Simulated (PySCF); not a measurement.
# The cost of calculations on LaH2O

LaH2O has 4 atoms, and is taken here with a charge of +3 and with spin multiplicity 1. A run at the B3LYP level (56 basis functions) finished in 1.1 s in PySCF, on 2 threads of an Arm Neoverse V2, building on an earlier run.

Neighbour distances: La–O 2.35 Å, O–H 1.01 Å. Single points with forces, computed with PySCF 2.14.0. Settings: La def2-SVP with ECP46, O def2-SVP, H def2-SVP (56 functions); density fitting; started from an earlier run. Each one ran with 2 threads of an Arm Neoverse V2.

| Method | Energy (hartree) | HOMO–LUMO gap (eV) | Wall time |
| --- | --- | --- | --- |
| BLYP | −106.63818 | 4.47 | 1.2 s |
| M06-L | −106.68304 | 5.39 | 1.7 s |
| B3LYP | −106.68890 | 6.55 | 1.1 s |
| PBE0 | −106.59584 | 7.18 | 1.1 s |

No ratio to BLYP is drawn for M06-L, B3LYP or PBE0, because of a start from an earlier run.

The B3LYP run was launched with `OMP_NUM_THREADS=2 python run.py`.

Each time is the wall time of a single run on a host shared with other jobs, which makes it rough. Results belong to these settings; their convergence is not shown here.
